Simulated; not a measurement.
# What LDA and CCSD(T) cost for CH5BO2S

CH5BO2S (SMILES OCOBS) has 10 atoms, and is taken here as neutral and with spin multiplicity 1. A run at the CCSD(T)/def2-TZVPP level (236 basis functions) needed 93 s, on 4 threads of an Arm Neoverse V2.

Neighbour distances include: B–S 1.81 Å, C–O 1.38 to 1.41 Å, B–O 1.35 Å, S–H 1.34 Å. Single points, computed with an electronic-structure code. Each one ran with 4 threads of an Arm Neoverse V2.

| Method | Basis | Energy (hartree) | Correlation energy (hartree) | HOMO–LUMO gap (eV) | Dipole (D) | Wall time | Notes |
| --- | --- | --- | --- | --- | --- | --- | --- |
| LDA | def2-TZVPP (236 functions) | −611.66583 | – | 5.48 | – | 0.95 s |  |
| BLYP-D4 | def2-TZVPP (236 functions) | −614.72270 | – | 5.57 | – | 1.6 s |  |
| B97M-V | def2-TZVPP (236 functions) | −614.63178 | – | 6.27 | – | 7.0 s |  |
| r²SCAN-D4 | def2-TZVPP (236 functions) | −614.62803 | – | 6.20 | 1.85 | 3.4 s | also forces |
| HF | aug-pcseg-2 (349 functions) | −612.87926 | – | – | 1.76 | 1.6 s | density fitting; also forces |
| BHLYP-D4 | def2-TZVPP (236 functions) | −614.66362 | – | 9.87 | – | 2.1 s |  |
| HSE06-D4 | def2-TZVPP (236 functions) | −614.37251 | – | 6.99 | – | 2.1 s |  |
| PBE0-D4 | def2-TZVPP (236 functions) | −614.39111 | – | 7.77 | – | 2.0 s |  |
| PBE-QIDH | def2-TZVPP (236 functions) | −614.27013 | – | – | – | 3.8 s | 9 frozen orbitals |
| MP2 | def2-QZVPP (448 functions) | −613.90287 | −0.99326 | – | – | 15 s | 9 frozen orbitals |
| RPA@PBE | def2-TZVPP (236 functions) | −614.31506 | −1.48765 | – | – | 3.4 s | 9 frozen orbitals |
| CCSD(T) | def2-TZVPP (236 functions) | −613.88642 | −0.99824 | – | – | 93 s | 9 frozen orbitals |

At the same numerical settings on the same kind of machine, PBE-QIDH/def2-TZVPP took about 2.3 times as long as BLYP-D4/def2-TZVPP, RPA@PBE/def2-TZVPP about 2.1 times and CCSD(T)/def2-TZVPP about 58 times. No ratio to BLYP-D4/def2-TZVPP is drawn for r²SCAN-D4/def2-TZVPP or MP2/def2-QZVPP, since the runs differ in settings.

The CCSD(T)/def2-TZVPP run was launched with `dft run in.yaml --threads 4 --pin off --events-out ev --progress --plain --max-ram 10444MiB`.

Each time is the wall time of a single run on a host shared with other jobs, which makes it rough. The program was a development build of December 2026, and later builds may differ in speed. Unless noted, its times include a search for a lower state from other starts. Results belong to these settings; their convergence is not shown here.
